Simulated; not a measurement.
# C4H4ClN: results and run times by method

C4H4ClN (SMILES Clc1ccc[nH]1) has 10 atoms, and is taken here as neutral and with spin multiplicity 3, which need not be its ground state. A run at the PBE0/def2-SVPD level (159 basis functions) needed 19 s, on 2 threads of an Intel Xeon. Every run below took under a minute.

Neighbour distances include: C–Cl 1.71 Å, C–N 1.36 to 1.37 Å, C–C 1.38 to 1.42 Å, N–H 1.01 Å. Single point, computed with an electronic-structure code. Settings: def2-SVPD (159 functions); unrestricted. PBE0 took 19 s on 2 threads of an Intel Xeon. Result: energy −668.94472 hartree.

Another geometry was used too. Neighbour distances include: C–Cl 1.71 Å, C–N 1.36 Å, C–C 1.37 to 1.41 Å, N–H 1.01 Å. Single point, computed with an electronic-structure code. Settings: def2-SVP (108 functions); unrestricted; no search from other starts. r²SCAN-D4 took 7.0 s on 2 threads of an Intel Xeon. Result: energy −669.16424 hartree.

The PBE0/def2-SVPD run was launched with `dft run input.yaml --threads 2 --pin off --max-ram 4350MiB --events-out events.jsonl --progress --plain --runs-dir runs`.

Each time is the wall time of a single run on a shared host, where other jobs can slow it. The times of the program are those of a development build of December 2026. Unless noted, its times include a search for a lower state from other starts. Results belong to these settings; their convergence is not shown here.
